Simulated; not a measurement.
# The cost of calculations on B2H2OF

B2H2OF has 6 atoms, and is taken here as neutral and with spin multiplicity 2. A run at the CCSD(T)/def2-TZVPP level (152 basis functions) took 85 s, on 2 threads of an Arm Neoverse V1. Every run below took under five minutes.

Neighbour distances: B–F 1.32 Å, B–O 1.32 to 1.34 Å, B–H 1.19 to 1.20 Å. Single points, computed with an electronic-structure code. Settings: def2-TZVPP (152 functions); unrestricted. Each run used 2 threads of an Arm Neoverse V1.
- PBE-D4: 2.0 s; energy −225.86110 hartree
- r²SCAN-D4: 4.1 s; energy −226.01117 hartree
- B3LYP-D4: 2.5 s; energy −226.13906 hartree
- PBE0-D4: 2.6 s; energy −225.87262 hartree
- ωB97M-V: 8.0 s; energy −226.04816 hartree
- CCSD(T) (4 frozen orbitals): 85 s; energy −225.70308 hartree, correlation energy −0.68644 hartree

No ratio to PBE-D4 is drawn for the higher levels, because of different settings or searches for a lower state.

The CCSD(T) run was launched with `dft run in.yaml --threads 2 --pin off --events-out ev --progress --plain --max-ram 4352MiB`.

Times are wall-clock times, each measured once on a shared host, where other jobs can slow it. The program was a development build of December 2026, and later builds may differ in speed. Unless noted, its times include a search for a lower state from other starts. Results belong to these settings; their convergence is not shown here.
